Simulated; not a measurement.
What PBE and PBE0 cost for BiTe2

BiTe2 has 3 atoms, and is taken here with a charge of +1 and with spin multiplicity 3, which need not be its ground state. A run at the PBE0-D4/def2-TZVP level (150 basis functions) needed 3.8 s, on 4 threads of an Arm Neoverse V1. Every run below took under ten seconds.

Neighbour distances: Bi–Te 2.87 Å, Te–Te 2.83 Å. Single points, run with an electronic-structure code. Settings: def2-TZVP (150 functions); unrestricted; no search from other starts; core potential. Each one ran with 4 threads of an Arm Neoverse V1.

Method     Energy (hartree)  Wall time  Notes
PBE-D4     −750.53432        2.5 s      started from an earlier run
r²SCAN-D4  −750.81583        6.5 s      started from an earlier run
PBE0-D4    −750.53215        3.8 s

No ratio to PBE-D4 is drawn for r²SCAN-D4 or PBE0-D4, because of different settings or a start from an earlier run.

The PBE0-D4 run was launched with:
    dft run in.yaml --threads 4 --pin off --events-out ev --progress --plain --max-ram 3916MiB

Each time is the wall time of a single run on a host shared with other jobs, which makes it rough. The program was a development build of December 2026, and later builds may differ in speed. The results hold for the settings shown, and need not be converged.
